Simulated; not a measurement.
# What PBE and PBE0 cost for C2H6Na2

C2H6Na2 has 10 atoms, and is taken here as neutral and with spin multiplicity 3, which need not be its ground state. A run at the PBE0-D4/def2-TZVP level (162 basis functions) finished in 6.5 s, on 4 threads of an Intel Xeon at 2.5 GHz.

Neighbour distances: Na–Na 2.68 Å, Na–C 2.47 Å, C–H 1.11 Å. Single points, run with an electronic-structure code. Settings: def2-TZVP (162 functions); unrestricted; no search from other starts. Hardware for each run: 4 threads of an Intel Xeon at 2.5 GHz.

| Method | Energy (hartree) | Wall time | Notes |
| --- | --- | --- | --- |
| PBE-D4 | −403.95773 | 4.3 s | started from an earlier run |
| r²SCAN-D4 | −404.18659 | 7.5 s | started from an earlier run |
| PBE0-D4 | −403.98890 | 6.5 s |  |

No ratio to PBE-D4 is drawn for r²SCAN-D4 or PBE0-D4, because of different settings or a start from an earlier run.

The PBE0-D4 run was launched with `dft run in.yaml --threads 4 --pin off --events-out ev --progress --plain --max-ram 3916MiB`.

Each time is the wall time of a single run on a shared host, where other jobs can slow it. The program was a development build of December 2026, and later builds may differ in speed. The results hold for the settings shown, and need not be converged.
